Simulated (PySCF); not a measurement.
# How long does PBE0 take for C5H10N2?

C5H10N2 (SMILES CC#CC(N)CN) has 17 atoms, and is taken here as neutral and with spin multiplicity 1. An NMR calculation at the PBE0/6-311G** level (186 basis functions) needed 23 s in PySCF, on 1 thread of an Arm Neoverse V1.

Neighbour distances: C–N 1.45 to 1.46 Å, C–C 1.20 to 1.55 Å, N–H 1.01 to 1.02 Å, C–H 1.09 to 1.10 Å. NMR calculations, computed with PySCF 2.14.0 (with in-house routines). Settings: density fitting. Each run used 1 thread of an Arm Neoverse V1.
- HCTH407 (6-31G, 83 functions): 14 s; mean C shielding 144.8 ppm, mean H shielding 31.29 ppm, HOMO–LUMO gap 5.25 eV
- PBE0 (6-311G**, 186 functions; continuum solvent, cyclohexane): 23 s; mean C shielding 132.8 ppm, mean H shielding 30.25 ppm, HOMO–LUMO gap 7.83 eV

No ratio is drawn from the two times, since the runs differ in settings.

Each time is the wall time of a single run on a shared host, where other jobs can slow it. Results belong to these settings; their convergence is not shown here.
